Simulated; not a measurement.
# What PBEsol and HSE06 cost for Li63YO32

The system is a supercell of composition Li63YO32 with a charge of −1 per cell. A run at the HSE06 level (96 atoms, 1×1×1 shifted k mesh) needed 24 s, on one NVIDIA GB200 GPU and 8 threads of an Arm Neoverse V2. Every run below took under a minute.

Cell: 96 atoms, edges of 9.160 Å, angles of 90°, 8.01 Å³ per atom. Single point with forces, populations and analysis of states, run with an electronic-structure code. Settings: plane waves to 420 eV with PAW; a 1×1×1 shifted k mesh; spin-polarised; symmetry off. HSE06 took 24 s on one NVIDIA GB200 GPU and 8 threads of an Arm Neoverse V2. Result: gap 1.66 eV, largest force 0.458 eV/Å, net moment 1.00 μB.

Starting cell: 96 atoms, edges of 9.160 Å, angles of 90°, 8.01 Å³ per atom. Its atoms' positions may differ from those above. Relaxation of the atoms, run with an electronic-structure code. Further output: populations. Settings: plane waves to 420 eV with PAW; a 1×1×1 shifted k mesh; spin-polarised; symmetry off. PBEsol took 17 s on one NVIDIA GB200 GPU and 8 threads of an Arm Neoverse V2. Result: gap 0.64 eV, net moment 3.00 μB.

The HSE06 run was launched with `dft run in.yaml --threads 8 --pin off --max-ram 118750MiB --runs-dir r --events-out ev --progress --plain --backend cuda --devices 0, --max-vram 170GiB`.

Times are wall-clock times, each measured once on a host shared with other jobs, which makes it rough. Other jobs may have used the GPU too. The program was a development build of December 2026, and later builds may differ in speed. With spin, its times can include a search for a lower state. Gaps lie between the cell's highest filled and lowest empty level on the k mesh. Some runs may not have reached the lowest state. Results belong to these settings; their convergence is not shown here.
